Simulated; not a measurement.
# How long does r²SCAN take for LuAu2In2Si?

The system is a crystal of composition LuAu2In2Si. A run at the r²SCAN level (6 atoms, 12×12×12 k mesh) took 2.0 min, on 1 thread of an AMD EPYC 9R45 (Zen 5). Every run below took under five minutes.

Starting cell: 6 atoms, space group R3m, edges of 7.731 Å, angles of 34.2°, 21.67 Å³ per atom. Relaxation of cell and atoms, run with an electronic-structure code. Settings: plane waves to 420 eV with PAW; a 4×4×4 k mesh; no spin polarisation. PBE took 94 s on 1 thread of an AMD EPYC 9R45 (Zen 5). Result: relaxed volume 25.10 Å³/atom, no gap.

Another cell: 6 atoms, space group R3m, edges of 9.914 Å, angles of 24.8°, 25.14 Å³ per atom. Single point with forces and stress, computed with an electronic-structure code. Settings: plane waves to 500 eV with PAW; a 12×12×12 k mesh; no spin polarisation. r²SCAN took 2.0 min on 1 thread of an AMD EPYC 9R45 (Zen 5). Result: no gap, pressure −1.9 GPa, largest force 0.169 eV/Å.

The r²SCAN run was launched with `dft run input.yaml --threads 1 --pin off --max-ram 2560MiB --backend cpu --events-out ev --progress --plain --runs-dir out`.

Times are wall-clock times, each measured once on a host shared with other jobs, which makes it rough. The program was a development build of December 2026, and later builds may differ in speed. Results belong to these settings; their convergence is not shown here.
